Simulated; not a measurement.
# Timings for Hg3Se4: PBE, PBE0 and more

Hg3Se4 has 7 atoms, and is taken here with a charge of +1 and with spin multiplicity 2. A run at the PBE0-D4/def2-SVP level (224 basis functions) needed 29 s, on 4 threads of an Arm Neoverse V2. Every run below took under a minute.

Neighbour distances: Hg–Se 2.51 to 2.52 Å, Se–Se 2.38 Å. Single points, computed with an electronic-structure code. Settings: def2-SVP (224 functions); unrestricted; no search from other starts; core potential. Each run used 4 threads of an Arm Neoverse V2.

| Method | Energy (hartree) | Wall time | Notes |
| --- | --- | --- | --- |
| PBE-D4 | −10064.09554 | 11 s | started from an earlier run |
| HF | −10055.62609 | 27 s | started from an earlier run |
| PBE0-D4 | −10064.25637 | 29 s |  |

No ratio to PBE-D4 is drawn for PBE0-D4, since the runs differ in settings.

The PBE0-D4 run was launched with `dft run in.yaml --threads 4 --pin off --events-out ev --progress --plain --max-ram 4787MiB`.

Each time is the wall time of a single run on a shared host, where other jobs can slow it. The times of the program are those of a development build of December 2026. Results belong to these settings; their convergence is not shown here.
